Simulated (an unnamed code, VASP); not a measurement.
How long does r²SCAN take for Ce2MnN3?

The system is a crystal of composition Ce2MnN3. A run at the r²SCAN level (6 atoms, 5×5×5 k mesh) finished in 24 s in the unnamed code, on 1 thread of an Intel Xeon 6975P-C (Granite Rapids).

Cell: 6 atoms, space group Immm, edges of 6.730 Å, angles of 150.3°, 147.6° and 44.5°, 13.41 Å³ per atom. Single points with forces and stress, computed with VASP 6.6.1. Settings: plane waves to 600 eV with PAW (Ce, Mn_pv, N); a 7×7×7 k mesh.

Method    Gap (eV)  Pressure (GPa)  Largest force (eV/Å)  Net moment (μB)  Hardware                                                Notes
PBE+U     none      15.9            1.097                 3.71             1 MPI rank, Intel Xeon Platinum 8559C (Emerald Rapids)  U = 8 eV on Ce, 8 eV on Mn; spin-polarised; also populations
PBEsol+U  none      −8.6            0.178                 –                1 MPI rank, AMD EPYC (Zen 3)                            U = 2 eV on Ce, 2 eV on Mn; no spin polarisation; also fields on a grid

Another cell: 6 atoms, space group Immm, edges of 3.434, 3.738 and 6.709 Å, angles of 73.8°, 75.2° and 90°, 13.29 Å³ per atom. Single point with forces and stress, computed with the unnamed code. Settings: plane waves to 500 eV with PAW; a 5×5×5 k mesh; no spin polarisation. r²SCAN took 24 s on 1 thread of an Intel Xeon 6975P-C (Granite Rapids). Result: no gap, pressure −2.4 GPa, largest force 0.254 eV/Å.

The r²SCAN run was launched with:
    dft run input.yaml --threads 1 --pin off --max-ram 2560MiB --backend cpu --events-out ev --progress --plain --runs-dir out

Times are wall-clock times, each measured once on a shared host, where other jobs can slow it. The times of the unnamed code are those of a development build of December 2026. Some runs may not have reached the lowest state. The results hold for the settings shown, and need not be converged.
